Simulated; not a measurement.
How long does r²SCAN take for C3H3GaS?

C3H3GaS has 8 atoms, and is taken here as neutral and with spin multiplicity 1. A run at the r²SCAN-D4/def2-SVP level (107 basis functions) finished in 2.2 s, on 2 threads of an Arm Neoverse V2. Every run below took under ten seconds.

Neighbour distances: Ga–S 2.41 Å, C–S 1.70 Å, C–C 1.30 to 1.53 Å, C–H 1.06 to 1.09 Å. Single points, run with an electronic-structure code. Hardware for each run: 2 threads of an Arm Neoverse V2.

Method     Basis                     Energy (hartree)  Wall time  Notes
r²SCAN-D4  def2-SVP (107 functions)  −2438.55290       2.2 s      no search from other starts
HF         STO-3G (45 functions)     −2407.86246       1.5 s

No cost ratio is given, since the runs differ in settings.

The r²SCAN-D4/def2-SVP run was launched with:
    dft run input.yaml --threads 2 --pin off --max-ram 4350MiB --events-out events.jsonl --progress --plain --runs-dir runs

Times are wall-clock times, each measured once on a host shared with other jobs, which makes it rough. The times of the program are those of a development build of December 2026. Unless noted, its times include a search for a lower state from other starts. The results hold for the settings shown, and need not be converged.
